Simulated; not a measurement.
What LDA and CCSD(T) cost for CH4ClFGeS

CH4ClFGeS (SMILES C[S][GeH]([F])[Cl]) has 9 atoms, and is taken here as neutral and with spin multiplicity 1. A run at the CCSD(T)/def2-TZVPP level (250 basis functions) needed 3.8 min, on 4 threads of an Arm Neoverse V2. Every run below took under five minutes.

Neighbour distances include: Ge–Cl 2.14 Å, Ge–S 2.18 Å, Ge–F 1.73 Å, C–S 1.82 Å. Single points, run with an electronic-structure code. Each run used 4 threads of an Arm Neoverse V2.

Method     Basis                       Energy (hartree)  Correlation energy (hartree)  HOMO–LUMO gap (eV)  Dipole (D)  Wall time  Notes
LDA        def2-TZVPP (250 functions)  −3068.91465       –                             4.39                –           1.2 s
BLYP-D4    def2-TZVPP (250 functions)  −3075.98171       –                             4.45                –           2.1 s
B97M-V     def2-TZVPP (250 functions)  −3075.30669       –                             5.17                –           10 s
r²SCAN-D4  def2-TZVPP (250 functions)  −3075.82045       –                             5.06                3.24        5.5 s      also forces
BHLYP-D4   def2-TZVPP (250 functions)  −3075.87461       –                             8.78                –           4.0 s
HSE06-D4   def2-TZVPP (250 functions)  −3075.23844       –                             5.94                –           4.3 s
PBE0-D4    def2-TZVPP (250 functions)  −3075.25970       –                             6.71                –           3.8 s
PBE-QIDH   def2-TZVPP (250 functions)  −3074.74240       –                             –                   –           6.5 s      21 frozen orbitals
MP2        def2-QZVPP (463 functions)  −3073.67792       −1.37350                      –                   –           22 s       21 frozen orbitals
RPA@PBE    def2-TZVPP (250 functions)  −3073.80805       −1.65668                      –                   –           4.7 s      21 frozen orbitals
CCSD(T)    def2-TZVPP (250 functions)  −3073.35458       −1.12289                      –                   –           3.8 min    21 frozen orbitals

With matching settings and hardware, PBE-QIDH/def2-TZVPP took about 5.2 times as long as LDA/def2-TZVPP, RPA@PBE/def2-TZVPP about 3.7 times and CCSD(T)/def2-TZVPP about 180 times. No ratio to LDA/def2-TZVPP is drawn for r²SCAN-D4/def2-TZVPP or MP2/def2-QZVPP, since the runs differ in settings.

The CCSD(T)/def2-TZVPP run was launched with:
    dft run in.yaml --threads 4 --pin off --events-out ev --progress --plain --max-ram 10444MiB

Times are wall-clock times, each measured once on a host shared with other jobs, which makes it rough. The program was a development build of December 2026, and later builds may differ in speed. Unless noted, its times include a search for a lower state from other starts. The results hold for the settings shown, and need not be converged.
